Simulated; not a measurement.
# The cost of calculations on C6H18Hf2O

C6H18Hf2O has 27 atoms, and is taken here with a charge of +1 and with spin multiplicity 2. A run at the PBE-QIDH/def2-TZVP level (405 basis functions) finished in 41 s, on 4 threads of an Intel Xeon Platinum 8488C (Sapphire Rapids), building on an earlier run.

Neighbour distances: Hf–Hf 3.92 Å, Hf–O 1.96 Å, Hf–C 2.23 Å, C–H 1.11 to 1.12 Å. Single points, computed with an electronic-structure code. Settings: def2-TZVP (405 functions); unrestricted; no search from other starts; core potential. Each run used 4 threads of an Intel Xeon Platinum 8488C (Sapphire Rapids).
- PBE-D4 (started from an earlier run): 12 s; energy −410.32752 hartree
- PBE0-D4: 1.9 min; energy −410.27868 hartree
- PBE-QIDH (7 frozen orbitals; started from an earlier run): 41 s; energy −409.99123 hartree

No ratio to PBE-D4 is drawn for PBE0-D4 or PBE-QIDH, because of different settings or a start from an earlier run.

The PBE-QIDH run was launched with `dft run in.yaml --threads 4 --pin off --events-out ev --progress --plain --max-ram 6963MiB`.

Each time is the wall time of a single run on a host shared with other jobs, which makes it rough. The program was a development build of December 2026, and later builds may differ in speed. Results belong to these settings; their convergence is not shown here.
